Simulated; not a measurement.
How long does r²SCAN take for C4H5F3Se?

C4H5F3Se (SMILES FC(F)C1(F)C[Se]C1) has 13 atoms, and is taken here as neutral and with spin multiplicity 1. A run at the r²SCAN-D4/def2-SVP level (155 basis functions) took 2.3 s, on 4 threads of an Arm Neoverse V1. Every run below took under ten seconds.

Neighbour distances: C–Se 1.98 Å, C–F 1.35 to 1.38 Å, C–C 1.53 Å, C–H 1.09 to 1.10 Å. Single points, run with an electronic-structure code. Hardware for each run: 4 threads of an Arm Neoverse V1.

Method     Basis                     Energy (hartree)  Wall time  Notes
r²SCAN-D4  def2-SVP (155 functions)  −2855.63314       2.3 s      no search from other starts
HF         STO-3G (58 functions)     −2820.19981       0.32 s

No cost ratio is given, since the runs differ in settings.

The r²SCAN-D4/def2-SVP run was launched with:
    dft run input.yaml --threads 4 --pin off --max-ram 7830MiB --events-out events.jsonl --progress --plain --runs-dir runs

Times are wall-clock times, each measured once on a shared host, where other jobs can slow it. The program was a development build of December 2026, and later builds may differ in speed. Unless noted, its times include a search for a lower state from other starts. The results hold for the settings shown, and need not be converged.
